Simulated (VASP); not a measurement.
# How long does HSE06 take for B10As10?

The system is a slab of composition B10As10. A run at the HSE06 level (20 atoms, 4×3×1 k mesh) needed 8.8 min in VASP, on one NVIDIA H100 GPU and 4 MPI ranks on an AMD EPYC 7R13 (Zen 3). Every run below took under ten minutes.

Cell: 20 atoms, edges of 3.371, 4.768 and 28.171 Å, angles of 90°. Single points with forces and stress, run with VASP 6.6.1. Settings: plane waves to 420 eV with PAW (As, B); no spin polarisation.

| Method | k mesh | Gap (eV) | Largest force (eV/Å) | Wall time | Hardware | Notes |
| --- | --- | --- | --- | --- | --- | --- |
| PBEsol | 6×4×1 | 0.22 | 0.085 | 7.6 min | 1 MPI rank, Intel Xeon (Emerald Rapids) |  |
| HSE06 | 4×3×1 | 0.99 | 0.099 | 8.8 min | 1 × NVIDIA H100 + 4 MPI ranks, AMD EPYC 7R13 (Zen 3) | PRECFOCK = Fast; also fields on a grid |

No ratio is drawn from the two times, since the runs differ in hardware and settings. The time of HSE06 includes a first step with PBE, which took 78 s. A busy host probably lengthened the run of HSE06.

Each step of the HSE06 run was launched with `mpirun -np 4 vasp_std > vasp.out`.

Times are wall-clock times, each measured once on a shared host, where other jobs can slow it. Other jobs may have used the GPU too. Gaps lie between the cell's highest filled and lowest empty level on the k mesh. The results hold for the settings shown, and need not be converged.
